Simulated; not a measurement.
# The cost of calculations on BH3OF

BH3OF has 6 atoms, and is taken here as neutral and with spin multiplicity 2. A geometry optimisation at the PBE0/6-31G* level (51 basis functions) needed 30 s, on 1 thread of an Intel Xeon 6975P-C (Granite Rapids). Every run below took under a minute.

Neighbour distances at the start: O–F 1.34 Å, O–H 0.97 Å, B–H 1.19 to 1.20 Å. No bond of normal length joins BH2 and HOF, which come within 2.51 Å. Geometry optimisation, computed with an electronic-structure code. Settings: 6-31G* (51 functions); unrestricted. PBE0 took 30 s on 1 thread of an Intel Xeon 6975P-C (Granite Rapids). Result: energy −201.50668 hartree, dipole 0.66 D.

Neighbour distances at the start: O–F 1.35 Å, O–H 0.99 Å, B–H 1.21 Å. No bond of normal length joins BH2 and HOF, which come within 2.51 Å. Geometry optimisation, run with an electronic-structure code. Settings: cc-pVDZ (57 functions); unrestricted. PBE-D4 took 25 s on 1 thread of an Intel Xeon 6975P-C (Granite Rapids). Result: energy −201.52401 hartree, dipole 0.84 D.

The PBE0/6-31G* run was launched with `dft run input.yaml --threads 1 --pin off --max-ram 2048MiB --backend cpu --events-out ev --progress --plain --runs-dir out`.

Times are wall-clock times, each measured once on a host shared with other jobs, which makes it rough. The times of the program are those of a development build of December 2026. Unless noted, its times include a search for a lower state from other starts. The results hold for the settings shown, and need not be converged.
